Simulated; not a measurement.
# How long does B2PLYP take for B5As5?

B5As5 has 10 atoms, and is taken here with a charge of +1 and with spin multiplicity 2. A run at the B2PLYP/def2-SVP level (230 basis functions) took 60 s, on 4 threads of an Arm Neoverse V1, building on an earlier run.

Neighbour distances: As–As 2.36 Å, B–As 1.93 to 2.18 Å, B–B 1.70 to 1.78 Å. Single points, computed with an electronic-structure code. Settings: def2-SVP (230 functions); unrestricted; no search from other starts. Each run used 4 threads of an Arm Neoverse V1.

| Method | Energy (hartree) | Wall time | Notes |
| --- | --- | --- | --- |
| PBE-D4 | −11300.13985 | 18 s | started from an earlier run |
| PBE0-D4 | −11300.45355 | 44 s |  |
| B2PLYP | −11299.88219 | 60 s | 50 frozen orbitals; started from an earlier run |

No ratio to PBE-D4 is drawn for PBE0-D4 or B2PLYP, because of different settings or a start from an earlier run.

The B2PLYP run was launched with `dft run in.yaml --threads 4 --pin off --events-out ev --progress --plain --max-ram 6963MiB`.

Times are wall-clock times, each measured once on a host shared with other jobs, which makes it rough. The program was a development build of December 2026, and later builds may differ in speed. The results hold for the settings shown, and need not be converged.
